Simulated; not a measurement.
# What HF and r²SCAN cost for GaSiNHCl2

GaSiNHCl2 (SMILES [NH][Si]1[Cl]->[Ga]1[Cl]) has 6 atoms, and is taken here as neutral and with spin multiplicity 2. A run at the r²SCAN-D4/def2-SVP level (105 basis functions) took 2.4 s, on 2 threads of an Intel Xeon 6975P-C (Granite Rapids). Every run below took under ten seconds.

Neighbour distances include: Ga–Cl 2.18 to 2.57 Å, Ga–Si 2.62 Å, Si–Cl 2.21 Å, Si–N 1.62 Å. Single points, run with an electronic-structure code. Settings: unrestricted. Each one ran with 2 threads of an Intel Xeon 6975P-C (Granite Rapids).
- r²SCAN-D4 (def2-SVP, 105 functions; no search from other starts): 2.4 s; energy −3189.36498 hartree
- HF (STO-3G, 51 functions): 6.3 s; energy −3150.08692 hartree

No ratio is drawn from the two times, since the runs differ in settings. ⟨S²⟩ of the unrestricted determinant reaches 1.81, against 0.75 for a pure spin state.

The r²SCAN-D4/def2-SVP run was launched with `dft run input.yaml --threads 2 --pin off --max-ram 4350MiB --events-out events.jsonl --progress --plain --runs-dir runs`.

Times are wall-clock times, each measured once on a shared host, where other jobs can slow it. The times of the program are those of a development build of December 2026. Unless noted, its times include a search for a lower state from other starts. Results belong to these settings; their convergence is not shown here.
